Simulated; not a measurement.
# CH3NSSi at 8 levels of theory: results, times and hardware

CH3NSSi has 7 atoms, and is taken here with a charge of +1 and with spin multiplicity 2. A run at the CCSD(T)/def2-TZVPP level (188 basis functions) needed 5.9 min, on 2 threads of an Intel Xeon Platinum 8488C (Sapphire Rapids). Every run below took under ten minutes.

Neighbour distances: Si–S 2.17 Å, C–S 1.68 Å, C–N 1.16 Å, Si–H 1.48 Å. Single points, computed with an electronic-structure code. Settings: unrestricted. Hardware for each run: 2 threads of an Intel Xeon Platinum 8488C (Sapphire Rapids).

| Method | Basis | Energy (hartree) | Correlation energy (hartree) | Wall time | Notes |
| --- | --- | --- | --- | --- | --- |
| PBE-D4 | def2-TZVPP (188 functions) | −781.59901 | – | 5.5 s |  |
| r²SCAN-D4 | def2-TZVPP (188 functions) | −781.91757 | – | 8.0 s |  |
| B3LYP-D4 | def2-TZVPP (188 functions) | −782.07103 | – | 4.8 s |  |
| PBE0-D4 | def2-TZVPP (188 functions) | −781.65041 | – | 4.5 s |  |
| ωB97M-V | def2-TZVPP (188 functions) | −781.94258 | – | 12 s |  |
| B2PLYP | def2-TZVPP (188 functions) | −781.70032 | – | 11 s | 12 frozen orbitals |
| MP2 | def2-QZVPP (344 functions) | −780.88642 | −0.61678 | 59 s | 12 frozen orbitals |
| CCSD(T) | def2-TZVPP (188 functions) | −780.90897 | −0.66331 | 5.9 min | 12 frozen orbitals |

No ratio to PBE-D4/def2-TZVPP is drawn for the higher levels, because of different settings or searches for a lower state. ⟨S²⟩ of the unrestricted determinant reaches 0.97, against 0.75 for a pure spin state.

The CCSD(T)/def2-TZVPP run was launched with `dft run in.yaml --threads 2 --pin off --events-out ev --progress --plain --max-ram 4352MiB`.

Times are wall-clock times, each measured once on a host shared with other jobs, which makes it rough. The program was a development build of December 2026, and later builds may differ in speed. Unless noted, its times include a search for a lower state from other starts. The results hold for the settings shown, and need not be converged.
